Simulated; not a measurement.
# Al32O47 at 3 levels of theory: results, times and hardware

The system is a supercell of composition Al32O47 with a charge of +2 per cell. A run at the HSE06 level (79 atoms, 1×1×1 k mesh) took 11 s, on one NVIDIA H100 GPU and 4 threads of an AMD EPYC 7R13 (Zen 3), building on an earlier run. Every run below took under a minute.

Cell: 79 atoms, edges of 10.361 Å, angles of 55.3°, 8.87 Å³ per atom. Single points with forces, computed with an electronic-structure code. Settings: no spin polarisation. Hardware for each run: one NVIDIA H100 GPU and 4 threads of an AMD EPYC 7R13 (Zen 3).
- PBE (plane waves to 420 eV with PAW (an earlier set); 2×2×2 shifted mesh; started from an earlier run; also populations and analysis of states): 6.2 s; gap 3.88 eV, largest force 0.051 eV/Å
- r²SCAN (plane waves to 500 eV with PAW (an earlier set); 1×1×1 mesh): 2.4 s; gap 4.23 eV, largest force 0.204 eV/Å
- HSE06 (plane waves to 420 eV with PAW (an earlier set); 1×1×1 mesh; started from an earlier run; also populations and analysis of states): 11 s; gap 5.30 eV, largest force 0.343 eV/Å

No ratio to PBE is drawn for r²SCAN or HSE06, since the runs differ in settings.

Each time is the wall time of a single run on a host shared with other jobs, which makes it rough. Other jobs may have used the GPU too. The times of the program are those of a development build of December 2026. Gaps lie between the cell's highest filled and lowest empty level on the k mesh. The 1×1×1 mesh is coarse, and a denser one would cost more. The results hold for the settings shown, and need not be converged.
